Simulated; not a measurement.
# C3H3N: results and run times by method

C3H3N (SMILES C#CN=C) has 7 atoms, and is taken here as neutral and with spin multiplicity 1. A run at the r²SCAN-D4/def2-SVP level (71 basis functions) needed 3.6 s, on 1 thread of an AMD EPYC (Zen 3).

Neighbour distances: C–N 1.26 to 1.31 Å, C–C 1.21 Å, C–H 1.05 to 1.09 Å. Single points, computed with an electronic-structure code. Each run used 1 thread of an AMD EPYC (Zen 3).
- r²SCAN-D4 (def2-SVP, 71 functions; no search from other starts): 3.6 s; energy −170.53041 hartree
- HF (STO-3G, 23 functions): 0.59 s; energy −167.53489 hartree

No cost ratio is given, since the runs differ in settings.

The r²SCAN-D4/def2-SVP run was launched with `dft run input.yaml --threads 1 --pin off --max-ram 2610MiB --events-out events.jsonl --progress --plain --runs-dir runs`.

Times are wall-clock times, each measured once on a host shared with other jobs, which makes it rough. The times of the program are those of a development build of December 2026. Unless noted, its times include a search for a lower state from other starts. The results hold for the settings shown, and need not be converged.
